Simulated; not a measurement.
# What PBE and r²SCAN cost for C5H4

The system is a periodic cell of composition C5H4. A relaxation of cell and atoms at the r²SCAN level (36 atoms, 4×4×4 k mesh) needed 73 s, on 8 threads of an AMD EPYC 7R13 (Zen 3). Every run below took under five minutes.

Starting cell: 36 atoms, space group P2_1/c, edges of 7.845, 5.895 and 8.075 Å, angles of 90°, 114.5° and 90°, 9.44 Å³ per atom. Relaxations of cell and atoms, computed with an electronic-structure code. Settings: a 4×4×4 k mesh; no spin polarisation. Each run used 8 threads of an AMD EPYC 7R13 (Zen 3).

| Method | Basis | Relaxed volume (Å³/atom) | Gap (eV) | Wall time |
| --- | --- | --- | --- | --- |
| PBE | PAW, 420 eV | 12.86 | 3.28 | 3.9 min |
| PBEsol | PAW, 420 eV | 10.45 | 3.12 | 1.8 min |
| r²SCAN | PAW, 500 eV | 9.98 | 3.32 | 73 s |

No ratio to PBE is drawn for r²SCAN, since the runs differ in settings.

The r²SCAN run was launched with `dft run input.yaml --threads 8 --pin off --max-ram 22528MiB --backend cpu --events-out ev --progress --plain --runs-dir out`.

Each time is the wall time of a single run on a shared host, where other jobs can slow it. The program was a development build of December 2026, and later builds may differ in speed. Gaps are read on the k mesh, which can miss the band edges. The results hold for the settings shown, and need not be converged.
